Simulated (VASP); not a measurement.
Timings for Rb5Bi: PBE and HSE06

The system is a crystal of composition Rb5Bi. A run at the HSE06 level (6 atoms, 2×2×2 k mesh) took 20 min in VASP, with 1 MPI rank on an AMD EPYC (Zen 5).

Cell: 6 atoms, space group P6/mmm, edges of 7.481, 7.481 and 5.806 Å, angles of 90°, 90° and 60°, 46.90 Å³ per atom. Single points with forces and stress, computed with VASP 6.6.1. Settings: no spin polarisation.

Method  Basis                      k mesh  Gap (eV)  Pressure (GPa)  Wall time  Hardware
PBE     PAW (Bi_d, Rb_sv), 500 eV  3×3×3   none      2.7             3.7 min    1 MPI rank, Intel Xeon Platinum 8481C (Sapphire Rapids)
HSE06   PAW (Bi_d, Rb_sv), 400 eV  2×2×2   –         3.3             20 min     1 MPI rank, AMD EPYC (Zen 5)

No cost ratio is given, since the runs differ in hardware and settings. The time of HSE06 includes a first step with PBE, which took 49 s.

Each step of the HSE06 run was launched with:
    mpirun -np 1 vasp_std > vasp.out

Times are wall-clock times, each measured once on a shared host, where other jobs can slow it. The results hold for the settings shown, and need not be converged.
